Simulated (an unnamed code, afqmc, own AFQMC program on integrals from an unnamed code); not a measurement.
The cost of calculations on CuNH4O

CuNH4O (SMILES [NH3+][Cu-][OH]) has 7 atoms, and is taken here as neutral and with spin multiplicity 1. A run at the CCSD(T)/def2-TZVPP level (182 basis functions) took 32 s in the unnamed code, on 4 threads of an Arm Neoverse V1.

Neighbour distances: Cu–O 1.78 Å, Cu–N 1.92 Å, O–H 0.96 Å, N–H 1.02 Å. Single points, computed with the unnamed code. Each one ran with 4 threads of an Arm Neoverse V1.

Method      Basis                       Energy (hartree)  Correlation energy (hartree)  HOMO–LUMO gap (eV)  Dipole (D)  Wall time  Notes
LDA         def2-TZVPP (182 functions)  −1769.25319       –                             2.92                –           0.75 s
revPBE-D4   def2-TZVPP (182 functions)  −1772.88679       –                             2.74                –           1.2 s
B97M-V      def2-TZVPP (182 functions)  −1772.64163       –                             3.23                –           4.8 s
r²SCAN-D4   def2-TZVPP (182 functions)  −1772.93618       –                             3.54                7.17        2.8 s      also forces
HSE06-D4    def2-TZVPP (182 functions)  −1772.61272       –                             4.38                –           1.7 s
PBE0-D4     def2-TZVPP (182 functions)  −1772.62249       –                             5.16                –           1.4 s
r²SCAN0-D4  def2-TZVPP (182 functions)  −1772.85653       –                             5.74                –           2.6 s
PBE-QIDH    def2-TZVPP (182 functions)  −1772.35012       –                             –                   –           2.8 s      11 frozen orbitals
MP2         def2-QZVPP (334 functions)  −1771.79954       −1.09951                      –                   –           8.0 s      11 frozen orbitals
RPA@PBE     def2-TZVPP (182 functions)  −1771.99485       −1.40947                      –                   –           3.7 s      11 frozen orbitals
CCSD(T)     def2-TZVPP (182 functions)  −1771.65364       −1.00147                      –                   –           32 s       11 frozen orbitals

On like hardware and at like settings, PBE-QIDH/def2-TZVPP took about 2.2 times as long as revPBE-D4/def2-TZVPP, RPA@PBE/def2-TZVPP about 2.9 times and CCSD(T)/def2-TZVPP about 25 times. No ratio to revPBE-D4/def2-TZVPP is drawn for r²SCAN-D4/def2-TZVPP or MP2/def2-QZVPP, since the runs differ in settings.

Another geometry was used too. Neighbour distances: Cu–O 1.78 Å, Cu–N 1.93 Å, O–H 0.96 Å, N–H 1.02 Å. Single point, run with afqmc (an in-house AFQMC program). Settings: def2-TZVP (131 functions); 26 correlated electrons; integrals made beforehand; AFQMC/HF (phaseless, with the HF trial state; statistical error 1.48 millihartree) on one NVIDIA H100 GPU and 2 threads of an AMD EPYC 7R13 (Zen 3). Result: energy −1771.57245 hartree.

Neighbour distances at the start: Cu–O 1.72 Å, Cu–N 1.83 Å, O–H 0.96 Å, N–H 1.02 Å. Geometry optimisations, run with the unnamed code.

Method   Basis                      Energy (hartree)  Dipole (D)  Wall time  Hardware
PBE0     def2-SVP (79 functions)    −1772.20085       7.61        16 s       1 × NVIDIA H100 + 1 thread, AMD EPYC 7R13 (Zen 3)
PBE0-D4  def2-TZVP (131 functions)  −1772.61539       7.59        11 s       4 threads, Arm Neoverse V1

No cost ratio is given, since the runs differ in hardware and settings.

Another geometry was used too. Neighbour distances: Cu–O 1.66 Å, Cu–N 1.96 Å, O–H 1.10 Å, N–H 0.92 to 1.12 Å. The geometry need not be a minimum. Single point, computed with the unnamed code. Settings: 6-31G (53 functions); unrestricted. CCSDT (11 frozen orbitals) took 2.7 min on 4 threads of an Arm Neoverse V1. Result: energy −1770.71963 hartree, correlation energy −0.50758 hartree.

⟨S²⟩ of the unrestricted determinant reaches 0.61, against 0.00 for a pure spin state. The T1 diagnostic reaches 0.078, so coupled cluster is less dependable here than usual.

The CCSD(T)/def2-TZVPP run was launched with:
    dft run in.yaml --threads 4 --pin off --events-out ev --progress --plain --max-ram 10444MiB

Times are wall-clock times, each measured once on a shared host, where other jobs can slow it. Other jobs may have used the GPU too. The times of the unnamed code are those of a development build of December 2026. Unless noted, its times include a search for a lower state from other starts. Results belong to these settings; their convergence is not shown here.
